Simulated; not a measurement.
# The cost of calculations on C4H6ClNSi

C4H6ClNSi (SMILES NC1=C[SiH2]C=C1Cl) has 13 atoms, and is taken here as neutral and with spin multiplicity 1. A run at the r²SCAN-D4/def2-SVP level (136 basis functions) took 2.2 s, on 2 threads of an Intel Xeon 6975P-C (Granite Rapids).

Neighbour distances include: C–Cl 1.74 Å, Si–C 1.86 to 1.89 Å, C–N 1.36 Å, C–C 1.33 to 1.47 Å. Single points, run with an electronic-structure code. Each run used 2 threads of an Intel Xeon 6975P-C (Granite Rapids).
- r²SCAN-D4 (def2-SVP, 136 functions; no search from other starts): 2.2 s; energy −959.88927 hartree, HOMO–LUMO gap 3.09 eV
- HF (STO-3G, 49 functions): 0.32 s; energy −946.98580 hartree

No cost ratio is given, since the runs differ in settings.

The r²SCAN-D4/def2-SVP run was launched with `dft run input.yaml --threads 2 --pin off --max-ram 5220MiB --events-out events.jsonl --progress --plain --runs-dir runs`.

Each time is the wall time of a single run on a shared host, where other jobs can slow it. The program was a development build of December 2026, and later builds may differ in speed. Unless noted, its times include a search for a lower state from other starts. The results hold for the settings shown, and need not be converged.
